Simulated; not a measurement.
# The cost of calculations on C3H5ClGeN2

C3H5ClGeN2 (SMILES Clc1cc[n]([GeH3])n1) has 12 atoms, and is taken here as neutral and with spin multiplicity 1. A run at the CCSD(T)/def2-SVP level (145 basis functions) finished in 93 s, on 2 threads of an Intel Xeon at 2.5 GHz (Skylake/Cascade Lake). Every run below took under five minutes.

Neighbour distances include: Ge–N 1.89 Å, C–Cl 1.73 Å, N–N 1.36 Å, C–N 1.32 to 1.37 Å. Single points, computed with an electronic-structure code. Each run used 2 threads of an Intel Xeon at 2.5 GHz (Skylake/Cascade Lake).

| Method | Basis | Energy (hartree) | Correlation energy (hartree) | Wall time | Notes |
| --- | --- | --- | --- | --- | --- |
| MP2 | def2-TZVPP (315 functions) | −2761.66927 | −1.32680 | 39 s | 19 frozen orbitals |
| CCSD(T) | def2-SVP (145 functions) | −2760.82784 | −1.16332 | 93 s | 19 frozen orbitals |

No cost ratio is given, since the runs differ in settings.

Another geometry was used too. Neighbour distances include: Ge–N 1.84 Å, C–Cl 1.70 Å, N–N 1.34 Å, C–N 1.32 to 1.35 Å. Single point, run with an electronic-structure code. Settings: def2-SVP (145 functions); no search from other starts. r²SCAN-D4 took 6.3 s on 2 threads of an Intel Xeon at 2.5 GHz (Skylake/Cascade Lake). Result: energy −2763.27590 hartree, HOMO–LUMO gap 5.53 eV.

The CCSD(T)/def2-SVP run was launched with `dft run input.yaml --threads 2 --pin off --max-ram 5220MiB --events-out events.jsonl --progress --plain --runs-dir runs`.

Times are wall-clock times, each measured once on a shared host, where other jobs can slow it. The times of the program are those of a development build of December 2026. Unless noted, its times include a search for a lower state from other starts. Results belong to these settings; their convergence is not shown here.
